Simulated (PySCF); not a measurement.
# The cost of calculations on C6H13N

C6H13N (SMILES C=NCC(C)CC) has 20 atoms, and is taken here as neutral and with spin multiplicity 1. An NMR calculation at the PBE0/pcSseg-1 level (184 basis functions) needed 37 s in PySCF, on 1 thread of an Arm Neoverse V1.

Neighbour distances: C–N 1.25 to 1.43 Å, C–C 1.52 to 1.54 Å, C–H 1.08 to 1.10 Å. NMR calculations with field gradients, run with PySCF 2.14.0 (with in-house routines). Settings: pcSseg-1 (184 functions); density fitting.
- B97-2: 25 s on 1 thread of an Intel Xeon Platinum 8488C (Sapphire Rapids); mean C shielding 130.5 ppm, mean H shielding 29.31 ppm, HOMO–LUMO gap 6.65 eV
- PBE0 (also fields on a grid): 37 s on 1 thread of an Arm Neoverse V1; mean C shielding 130.5 ppm, mean H shielding 29.20 ppm, HOMO–LUMO gap 6.98 eV

No ratio is drawn from the two times, since the runs differ in hardware and settings.

Times are wall-clock times, each measured once on a host shared with other jobs, which makes it rough. Results belong to these settings; their convergence is not shown here.
